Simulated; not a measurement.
# The cost of calculations on CH4FGa

CH4FGa has 7 atoms, and is taken here as neutral and with spin multiplicity 1. A run at the r²SCAN-D4/def2-SVP level (80 basis functions) needed 5.4 s, on 1 thread of an Intel Xeon at 2.5 GHz (Skylake/Cascade Lake). Every run below took under ten seconds.

Neighbour distances: Ga–F 1.33 Å, Ga–C 1.32 Å, Ga–H 1.17 to 1.23 Å. Single points, computed with an electronic-structure code. Each run used 1 thread of an Intel Xeon at 2.5 GHz (Skylake/Cascade Lake).

| Method | Basis | Energy (hartree) | Wall time | Notes |
| --- | --- | --- | --- | --- |
| r²SCAN-D4 | def2-SVP (80 functions) | −2063.35706 | 5.4 s | no search from other starts |
| HF | STO-3G (32 functions) | −2037.39256 | 1.8 s |  |

No cost ratio is given, since the runs differ in settings.

The r²SCAN-D4/def2-SVP run was launched with `dft run input.yaml --threads 1 --pin off --max-ram 2610MiB --events-out events.jsonl --progress --plain --runs-dir runs`.

Times are wall-clock times, each measured once on a host shared with other jobs, which makes it rough. The times of the program are those of a development build of December 2026. Unless noted, its times include a search for a lower state from other starts. Results belong to these settings; their convergence is not shown here.
